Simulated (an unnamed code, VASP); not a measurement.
# How long does HSE06 take for Ge3Si5C8?

The system is a periodic cell of composition Ge3Si5C8. A run at the HSE06 level (64 atoms, 1×1×1 k mesh) finished in 7.4 min in VASP, on one NVIDIA H100 GPU and 4 MPI ranks on an AMD EPYC 7R13 (Zen 3).

Cell: 64 atoms, space group P1, edges of 8.868 Å, angles of 90°, 10.90 Å³ per atom. Single point with forces and stress, run with VASP 6.6.1. Settings: plane waves to 520 eV with PAW (C, Ge_d, Si); a 1×1×1 k mesh; no spin polarisation. HSE06 (PRECFOCK = Fast) took 7.4 min on one NVIDIA H100 GPU and 4 MPI ranks on an AMD EPYC 7R13 (Zen 3). Result: gap 2.33 eV, pressure −1.3 GPa, largest force 0.137 eV/Å.

The time of HSE06 includes a first step with PBE, which took 1.8 min. A busy host probably lengthened the run of HSE06.

Starting cell: 64 atoms, space group P1, edges of 8.872 Å, angles of 90°, 10.91 Å³ per atom. Relaxation of the atoms and part of the cell, computed with the unnamed code. Further output: populations. Settings: plane waves to 420 eV with PAW; a 1×1×1 shifted k mesh; no spin polarisation; symmetry off; PBEsol. Result: relaxed volume 10.90 Å³/atom, gap 2.39 eV.

Each step of the HSE06 run was launched with `mpirun -np 4 vasp_gam > vasp.out`.

Each time is the wall time of a single run on a host shared with other jobs, which makes it rough. Other jobs may have used the GPU too. Gaps are read on the k mesh, which can miss the band edges. The 1×1×1 mesh is coarse, and a denser one would cost more. The results hold for the settings shown, and need not be converged.
